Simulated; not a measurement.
# The cost of calculations on MoNH

MoNH has 3 atoms, and is taken here with a charge of +1 and with spin multiplicity 8, which need not be its ground state. A run at the CCSDT(Q)/def2-TZVPP level (101 basis functions) took 24 s, on one NVIDIA H100 GPU and 2 threads of an AMD EPYC 7R13 (Zen 3). Every run below took under a minute.

Neighbour distances: Mo–N 1.92 Å, N–H 1.02 Å. Single points, computed with an electronic-structure code. Settings: unrestricted; core potential.

| Method | Basis | Energy (hartree) | Correlation energy (hartree) | Wall time | Hardware | Notes |
| --- | --- | --- | --- | --- | --- | --- |
| LDA | def2-TZVPP (101 functions) | −122.44165 | – | 9.5 s | 1 × NVIDIA H100 + 2 threads, AMD EPYC 7R13 (Zen 3) |  |
| PBE | def2-TZVPP (101 functions) | −123.02204 | – | 14 s | 1 × NVIDIA H100 + 2 threads, AMD EPYC 7R13 (Zen 3) |  |
| r²SCAN | def2-QZVPP (168 functions) | −123.09796 | – | 2.6 s | 1 × NVIDIA H100 + 2 threads, AMD EPYC 7R13 (Zen 3) |  |
| HF | def2-TZVPP (101 functions) | −122.29010 | – | 0.94 s | 1 thread, AMD EPYC 7R13 (Zen 3) |  |
| B3LYP | def2-TZVPP (101 functions) | −123.09408 | – | 8.5 s | 1 × NVIDIA H100 + 2 threads, AMD EPYC 7R13 (Zen 3) |  |
| PBE0 | def2-QZVPP (168 functions) | −123.01922 | – | 3.0 s | 1 × NVIDIA H100 + 2 threads, AMD EPYC 7R13 (Zen 3) |  |
| ωB97M-V | def2-QZVPP (168 functions) | −122.97509 | – | 3.9 s | 1 × NVIDIA H100 + 2 threads, AMD EPYC 7R13 (Zen 3) |  |
| B2PLYP | def2-TZVPP (101 functions) | −122.85902 | – | 9.0 s | 1 × NVIDIA H100 + 2 threads, AMD EPYC 7R13 (Zen 3) | 5 frozen orbitals |
| MP2 | def2-SVP (50 functions) | −122.49859 | −0.29928 | 0.24 s | 1 thread, Arm Neoverse V2 | 1 frozen orbital; density fitting |
| RPA@PBE | def2-TZVPP (101 functions) | −122.68263 | −0.40993 | 7.5 s | 1 × NVIDIA H100 + 2 threads, AMD EPYC 7R13 (Zen 3) | 5 frozen orbitals |
| CCSD(T) | def2-TZVPP (101 functions) | −122.52968 | −0.23957 | 11 s | 1 × NVIDIA H100 + 2 threads, AMD EPYC 7R13 (Zen 3) | 5 frozen orbitals |
| CCSD(T) | def2-QZVPP (168 functions) | −122.54794 | −0.25456 | 5.5 s | 1 × NVIDIA H100 + 2 threads, AMD EPYC 7R13 (Zen 3) | 5 frozen orbitals |
| CCSDT(Q) | def2-TZVPP (101 functions) | −122.53057 | −0.24046 | 24 s | 1 × NVIDIA H100 + 2 threads, AMD EPYC 7R13 (Zen 3) | 5 frozen orbitals |

No ratio to PBE/def2-TZVPP is drawn for the higher levels, because of different hardware or settings or searches for a lower state. CCSDT(Q)/def2-TZVPP lies 0.89 millihartree below CCSD(T)/def2-TZVPP. A busy host probably lengthened several of these runs.

The CCSDT(Q)/def2-TZVPP run was launched with `dft run in.yaml --threads 2 --pin off --events-out ev --progress --plain --max-ram 24576MiB --backend cuda --devices 0, --max-vram 18GiB`.

Each time is the wall time of a single run on a shared host, where other jobs can slow it. Other jobs may have used the GPU too. The program was a development build of December 2026, and later builds may differ in speed. Unless noted, its times include a search for a lower state from other starts. Results belong to these settings; their convergence is not shown here.
